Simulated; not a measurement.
How long does HSE06 take for Ti34Ga2O72?

The system is a supercell of composition Ti34Ga2O72. A run at the HSE06 level (108 atoms, 1×1×1 shifted k mesh) took 3.0 min, on one NVIDIA H100 GPU and 4 threads of an AMD EPYC 7R13 (Zen 3). Every run below took under five minutes.

Cell: 108 atoms, edges of 11.311, 11.311 and 9.548 Å, angles of 90°, 11.31 Å³ per atom. Single point with forces, populations and analysis of states, run with an electronic-structure code. Settings: plane waves to 420 eV with PAW; a 1×1×1 shifted k mesh; no spin polarisation; symmetry off. HSE06 took 3.0 min on one NVIDIA H100 GPU and 4 threads of an AMD EPYC 7R13 (Zen 3). Result: gap 0.20 eV, largest force 0.181 eV/Å.

At one k point in this cell, the results of HSE06 may be off.

Starting cell: 108 atoms, edges of 11.311, 11.311 and 9.548 Å, angles of 90°, 11.31 Å³ per atom. Its atoms' positions may differ from those above. Relaxation of the atoms, computed with an electronic-structure code. Further output: populations. Settings: plane waves to 420 eV with PAW; a 1×1×1 shifted k mesh; no spin polarisation; symmetry off. PBEsol took 78 s on one NVIDIA H100 GPU and 4 threads of an AMD EPYC 7R13 (Zen 3). Result: gap 0.04 eV.

The HSE06 run was launched with:
    dft run in.yaml --threads 4 --pin off --max-ram 61750MiB --runs-dir r --events-out ev --progress --plain --backend cuda --devices 0, --max-vram 37GiB

Times are wall-clock times, each measured once on a host shared with other jobs, which makes it rough. Other jobs may have used the GPU too. The program was a development build of December 2026, and later builds may differ in speed. Gaps lie between the cell's highest filled and lowest empty level on the k mesh. The results hold for the settings shown, and need not be converged.
